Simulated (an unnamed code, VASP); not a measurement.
# What PBE and HSE06 cost for GeSi7

The system is a crystal of composition GeSi7. A run at the HSE06 level (8 atoms, 4×4×4 k mesh) finished in 1.8 min in the unnamed code, on 4 threads of an Intel Xeon Platinum 8259CL (Cascade Lake).

Cell: 8 atoms, space group P-43m, edges of 5.468 Å, angles of 90°, 20.44 Å³ per atom. Single points with forces and stress, run with the unnamed code. Settings: no spin polarisation.

| Method | Basis | k mesh | Gap (eV) | Pressure (GPa) | Largest force (eV/Å) | Wall time | Hardware | Notes |
| --- | --- | --- | --- | --- | --- | --- | --- | --- |
| PBE | PAW, 420 eV | 6×6×6 | 0.41 | 1.6 | 0.068 | 7.7 s | 4 threads, Intel Xeon Platinum 8259CL (Cascade Lake) | also bands on a path and fields on a grid |
| r²SCAN | PAW, 500 eV | 4×4×4 | 0.59 | 0.0 | 0.008 | 5.7 s | 2 threads, Arm Neoverse V2 |  |
| HSE06 | PAW, 420 eV | 4×4×4 | 0.96 | −0.1 | 0.018 | 1.8 min | 4 threads, Intel Xeon Platinum 8259CL (Cascade Lake) | also bands on a path |
| PBE0 | PAW, 420 eV | 4×4×4 | 1.60 | −0.3 | 0.014 | 99 s | 4 threads, Intel Xeon Platinum 8259CL (Cascade Lake) | also bands on a path and fields on a grid |

No ratio to PBE is drawn for r²SCAN, HSE06 or PBE0, since the runs differ in hardware or settings.

Starting cell: 8 atoms, space group P-43m, edges of 5.431 Å, angles of 90°, 20.02 Å³ per atom. Relaxations of cell and atoms, computed with VASP 6.6.1. Settings: a 6×6×6 k mesh; no spin polarisation. Hardware for each run: 1 MPI rank on an AMD EPYC (Zen 5).

| Method | Basis | Relaxed volume (Å³/atom) | Gap (eV) |
| --- | --- | --- | --- |
| LDA | PAW (Ge_d, Si), 500 eV | 19.97 | 0.26 |
| r²SCAN | PAW (Ge_d, Si), 550 eV | 20.40 | 0.59 |

The HSE06 run was launched with `dft run input.yaml --threads 4 --pin off --max-ram 5529MiB --backend cpu --events-out ev --progress --plain --runs-dir out`.

Each time is the wall time of a single run on a shared host, where other jobs can slow it. The unnamed code was a development build of December 2026, and later builds may differ in speed. Gaps are read on the k mesh, which can miss the band edges. Results belong to these settings; their convergence is not shown here.
